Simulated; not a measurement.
# The cost of calculations on C3H8F3NSi

C3H8F3NSi (SMILES CNC([SiH3])C(F)(F)F) has 16 atoms, and is taken here as neutral and with spin multiplicity 1. A run at the r²SCAN-D4/def2-SVP level (156 basis functions) needed 2.3 s, on 4 threads of an Arm Neoverse V1. Every run below took under ten seconds.

Neighbour distances include: Si–C 1.93 Å, C–F 1.34 to 1.35 Å, C–N 1.45 Å, C–C 1.50 Å. Single points, computed with an electronic-structure code. Each one ran with 4 threads of an Arm Neoverse V1.

| Method | Basis | Energy (hartree) | Wall time | Notes |
| --- | --- | --- | --- | --- |
| r²SCAN-D4 | def2-SVP (156 functions) | −762.19629 | 2.3 s | no search from other starts |
| HF | STO-3G (52 functions) | −750.34370 | 0.24 s |  |

No ratio is drawn from the two times, since the runs differ in settings.

The r²SCAN-D4/def2-SVP run was launched with `dft run input.yaml --threads 4 --pin off --max-ram 7830MiB --events-out events.jsonl --progress --plain --runs-dir runs`.

Times are wall-clock times, each measured once on a shared host, where other jobs can slow it. The times of the program are those of a development build of December 2026. Unless noted, its times include a search for a lower state from other starts. The results hold for the settings shown, and need not be converged.
